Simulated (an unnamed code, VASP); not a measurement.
# Sr2PdSb2 at 2 levels of theory: results, times and hardware

The system is a crystal of composition Sr2PdSb2. A relaxation of cell and atoms at the r²SCAN+rVV10 level (10 atoms, 4×4×6 k mesh) finished in 3.5 h in VASP, with 1 MPI rank on an Intel Xeon.

Starting cell: 10 atoms, space group P4/mbm, edges of 7.397, 7.397 and 4.984 Å, angles of 90°, 27.27 Å³ per atom. Relaxation of cell and atoms, computed with VASP 6.6.1. Settings: plane waves to 550 eV with PAW (Pd, Sb, Sr_sv); a 4×4×6 k mesh; no spin polarisation. r²SCAN+rVV10 took 3.5 h with 1 MPI rank on an Intel Xeon. Result: relaxed volume 28.35 Å³/atom, no gap.

The time of r²SCAN+rVV10 includes a first relaxation with PBE, which took 40 min.

Starting cell: 10 atoms, space group P4/mbm, edges of 8.587, 8.587 and 4.614 Å, angles of 90°, 34.02 Å³ per atom. Relaxation of cell and atoms, computed with the unnamed code. Further output: fields on a grid. Settings: plane waves to 420 eV with PAW; a 4×4×4 k mesh; no spin polarisation; PBEsol. Result: relaxed volume 27.27 Å³/atom, no gap.

Each step of the r²SCAN+rVV10 run was launched with `mpirun -np 1 vasp_std > vasp.out`.

Each time is the wall time of a single run on a host shared with other jobs, which makes it rough. The results hold for the settings shown, and need not be converged.
